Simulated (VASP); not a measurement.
# What PBE and r²SCAN cost for Li16NS7

The system is a supercell of composition Li16NS7 with a charge of −1 per cell. A run at the r²SCAN level (24 atoms, 3×3×3 k mesh) took 2.5 min in VASP, on one NVIDIA H100 GPU and 1 MPI rank on an AMD EPYC 7R13 (Zen 3). Every run below took under five minutes.

Cell: 24 atoms, edges of 8.045 Å, angles of 60°, 15.34 Å³ per atom. Single points with forces and stress, run with VASP 6.6.1. Settings: a 3×3×3 k mesh; no spin polarisation. Each run used one NVIDIA H100 GPU and 1 MPI rank on an AMD EPYC 7R13 (Zen 3).

| Method | Basis | Largest force (eV/Å) | Wall time | Notes |
| --- | --- | --- | --- | --- |
| PBE | PAW (Li_sv, N, S), 650 eV | 0.011 | 26 s |  |
| r²SCAN | PAW (Li_sv, N, S), 720 eV | 0.015 | 2.5 min | also field gradients |

No cost ratio is given, since the runs differ in settings. The time of r²SCAN includes a first step with PBE, which took 28 s. A busy host probably lengthened the runs of PBE and r²SCAN.

Each step of the r²SCAN run was launched with `mpirun -np 1 vasp_std > vasp.out`.

Times are wall-clock times, each measured once on a shared host, where other jobs can slow it. Other jobs may have used the GPU too. Results belong to these settings; their convergence is not shown here.
